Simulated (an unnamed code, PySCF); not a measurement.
# Timings for B2O3: PBE, CCSD(T) and more

B2O3 has 5 atoms, and is taken here with a charge of +1 and with spin multiplicity 2. A run at the CCSD(T)/def2-TZVPP level (155 basis functions) finished in 59 s in the unnamed code, on 4 threads of an Arm Neoverse V2. Every run below took under five minutes.

Neighbour distances: B–O 1.20 to 1.32 Å. Single points, run with the unnamed code. Settings: unrestricted. Each one ran with 4 threads of an Arm Neoverse V2.

| Method | Basis | Energy (hartree) | Correlation energy (hartree) | Wall time | Notes |
| --- | --- | --- | --- | --- | --- |
| PBE-D4 | def2-TZVPP (155 functions) | −274.90345 | – | 8.0 s |  |
| r²SCAN-D4 | def2-TZVPP (155 functions) | −275.06333 | – | 22 s |  |
| B3LYP-D4 | def2-TZVPP (155 functions) | −275.20844 | – | 4.4 s |  |
| PBE0-D4 | def2-TZVPP (155 functions) | −274.88203 | – | 3.8 s |  |
| ωB97M-V | def2-TZVPP (155 functions) | −275.10976 | – | 14 s |  |
| B2PLYP | def2-TZVPP (155 functions) | −275.00607 | – | 6.0 s | 5 frozen orbitals |
| MP2 | def2-QZVPP (285 functions) | −274.68085 | −0.84801 | 31 s | 5 frozen orbitals |
| CCSD(T) | def2-TZVPP (155 functions) | −274.65376 | −0.83479 | 59 s | 5 frozen orbitals |

No ratio to PBE-D4/def2-TZVPP is drawn for the higher levels, because of different settings or searches for a lower state. The T1 diagnostic reaches 0.051, so coupled cluster is less dependable here than usual.

Another geometry was used too. Neighbour distances: B–O 1.19 to 1.29 Å. Single points, computed with PySCF 2.14.0. Settings: 6-311+G** (110 functions); unrestricted. Each run used 1 thread of an Arm Neoverse V1.

| Method | Energy (hartree) | Notes |
| --- | --- | --- |
| PBE | −274.86163 |  |
| r²SCAN | −275.02377 |  |
| PBE0 | −274.84110 |  |
| B2PLYP | −274.93305 | 5 frozen orbitals |

The CCSD(T)/def2-TZVPP run was launched with `dft run in.yaml --threads 4 --pin off --events-out ev --progress --plain --max-ram 10444MiB`.

Each time is the wall time of a single run on a host shared with other jobs, which makes it rough. The unnamed code was a development build of December 2026, and later builds may differ in speed. Unless noted, its times include a search for a lower state from other starts. Results belong to these settings; their convergence is not shown here.
